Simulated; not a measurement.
# What LDA and CCSD(T) cost for C2H4NOSn

C2H4NOSn (SMILES C[O][SnH][C]#N) has 9 atoms, and is taken here as neutral and with spin multiplicity 2. A run at the CCSD(T)/def2-TZVPP level (230 basis functions) finished in 20 s, on one NVIDIA H100 GPU and 2 threads of an AMD EPYC 7R13 (Zen 3). Every run below took under a minute.

Neighbour distances include: Sn–O 1.96 Å, Sn–C 2.12 Å, C–O 1.41 Å, C–N 1.15 Å. Single points, computed with an electronic-structure code. Settings: unrestricted; core potential.

| Method | Basis | Energy (hartree) | Correlation energy (hartree) | Dipole (D) | Wall time | Hardware | Notes |
| --- | --- | --- | --- | --- | --- | --- | --- |
| LDA | def2-TZVPP (230 functions) | −420.87209 | – | – | 3.9 s | 2 threads, AMD EPYC 7R13 (Zen 3) |  |
| BLYP-D4 | def2-TZVPP (230 functions) | −422.84104 | – | – | 6.0 s | 2 threads, AMD EPYC 7R13 (Zen 3) |  |
| B97M-V | def2-TZVPP (230 functions) | −422.89703 | – | – | 19 s | 2 threads, AMD EPYC 7R13 (Zen 3) |  |
| r²SCAN-D4 | def2-TZVPP (230 functions) | −422.89526 | – | 5.12 | 12 s | 2 threads, AMD EPYC 7R13 (Zen 3) | also forces |
| HSE06-D4 | def2-TZVPP (230 functions) | −422.68106 | – | – | 9.0 s | 2 threads, AMD EPYC 7R13 (Zen 3) |  |
| PBE0-D4 | def2-TZVPP (230 functions) | −422.69335 | – | – | 9.0 s | 2 threads, AMD EPYC 7R13 (Zen 3) |  |
| r²SCANh-D4 | def2-TZVPP (230 functions) | −422.86939 | – | – | 13 s | 2 threads, AMD EPYC 7R13 (Zen 3) |  |
| B2PLYP | def2-TZVPP (230 functions) | −422.56352 | – | – | 17 s | 2 threads, AMD EPYC 7R13 (Zen 3) | 8 frozen orbitals |
| MP2 | def2-QZVPP (430 functions) | −422.10058 | −1.31143 | – | 15 s | 1 × NVIDIA H100 + 2 threads, AMD EPYC 7R13 (Zen 3) | 8 frozen orbitals |
| RPA@PBE | def2-TZVPP (230 functions) | −422.31813 | −1.61530 | – | 17 s | 2 threads, AMD EPYC 7R13 (Zen 3) | 8 frozen orbitals |
| CCSD(T) | def2-TZVPP (230 functions) | −421.88358 | −1.10583 | – | 20 s | 1 × NVIDIA H100 + 2 threads, AMD EPYC 7R13 (Zen 3) | 8 frozen orbitals |

No ratio to LDA/def2-TZVPP is drawn for the higher levels, because of different hardware or settings or searches for a lower state. A busy host probably lengthened the runs of MP2/def2-QZVPP and CCSD(T)/def2-TZVPP.

The CCSD(T)/def2-TZVPP run was launched with `dft run in.yaml --threads 2 --pin off --events-out ev --progress --plain --max-ram 32768MiB --backend cuda --devices 0, --max-vram 18GiB`.

Each time is the wall time of a single run on a shared host, where other jobs can slow it. Other jobs may have used the GPU too. The times of the program are those of a development build of December 2026. Unless noted, its times include a search for a lower state from other starts. Results belong to these settings; their convergence is not shown here.
